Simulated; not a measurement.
# CH8B2O2Si at 3 levels of theory: results, times and hardware

CH8B2O2Si (SMILES CBOBO[SiH3]) has 14 atoms, and is taken here as neutral and with spin multiplicity 1. A run at the CCSD(T)/def2-SVP level (128 basis functions) took 19 s, on 2 threads of an Intel Xeon at 2.7 GHz. Every run below took under a minute.

Neighbour distances include: Si–O 1.68 Å, B–O 1.35 to 1.36 Å, B–C 1.57 Å, Si–H 1.48 to 1.49 Å. Single points, computed with an electronic-structure code. Each one ran with 2 threads of an Intel Xeon at 2.7 GHz.

| Method | Basis | Energy (hartree) | Correlation energy (hartree) | Wall time | Notes |
| --- | --- | --- | --- | --- | --- |
| MP2 | def2-TZVPP (309 functions) | −531.81891 | −0.96168 | 9.9 s | 10 frozen orbitals |
| CCSD(T) | def2-SVP (128 functions) | −531.32283 | −0.85336 | 19 s | 10 frozen orbitals |

No ratio is drawn from the two times, since the runs differ in settings.

Another geometry was used too. Neighbour distances include: Si–O 1.61 Å, B–O 1.31 to 1.34 Å, B–C 1.59 Å, Si–H 1.46 to 1.47 Å. Single point, computed with an electronic-structure code. Settings: def2-SVP (128 functions); no search from other starts. r²SCAN-D4 took 3.6 s on 2 threads of an Intel Xeon at 2.7 GHz. Result: energy −532.28303 hartree.

The CCSD(T)/def2-SVP run was launched with `dft run input.yaml --threads 2 --pin off --max-ram 4350MiB --events-out events.jsonl --progress --plain --runs-dir runs`.

Each time is the wall time of a single run on a shared host, where other jobs can slow it. The program was a development build of December 2026, and later builds may differ in speed. Unless noted, its times include a search for a lower state from other starts. Results belong to these settings; their convergence is not shown here.
